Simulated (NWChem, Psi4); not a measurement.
ZnNH3: results and run times by method

ZnNH3 has 5 atoms, and is taken here with a charge of +1 and with spin multiplicity 2. A run at the CCSD/def2-SVPD level (78 basis functions) needed 71 s in Psi4, on 1 thread of an Intel Xeon Platinum 8259CL (Cascade Lake).

Neighbour distances: Zn–N 1.82 Å, Zn–H 1.52 Å, N–H 1.01 Å. Single points, run with Psi4 1.11. Settings: def2-SVPD (78 functions); unrestricted. Each run used 1 thread of an Intel Xeon Platinum 8259CL (Cascade Lake).

Method  Energy (hartree)  Correlation energy (hartree)  Wall time  Notes
HF      −1833.42497       –                             4.2 s
MP2     −1833.95274       −0.52777                      8.7 s      6 frozen orbitals
CCSD    −1833.94807       −0.52310                      71 s       6 frozen orbitals

On like hardware and at like settings, CCSD took about 8.2 times as long as MP2. MP2 gives 101 % of the correlation energy of CCSD.

The geometry is the same as above. Single points, run with NWChem 7.3.0. Settings: unrestricted.

Method  Basis                   Energy (hartree)  Correlation energy (hartree)  Hardware                                               Notes
TPSSh   pcseg-1 (60 functions)  −1835.38834       –                             1 thread, Intel Xeon Platinum 8488C (Sapphire Rapids)
MP2     6-31G* (60 functions)   −1833.89842       −0.50545                      1 thread, Intel Xeon at 2.6 GHz (Ice Lake)             6 frozen orbitals; Cartesian functions

The CCSD/def2-SVPD run was launched with:
    python h3nzn.py

Times are wall-clock times, each measured once on a host shared with other jobs, which makes it rough. Results belong to these settings; their convergence is not shown here.
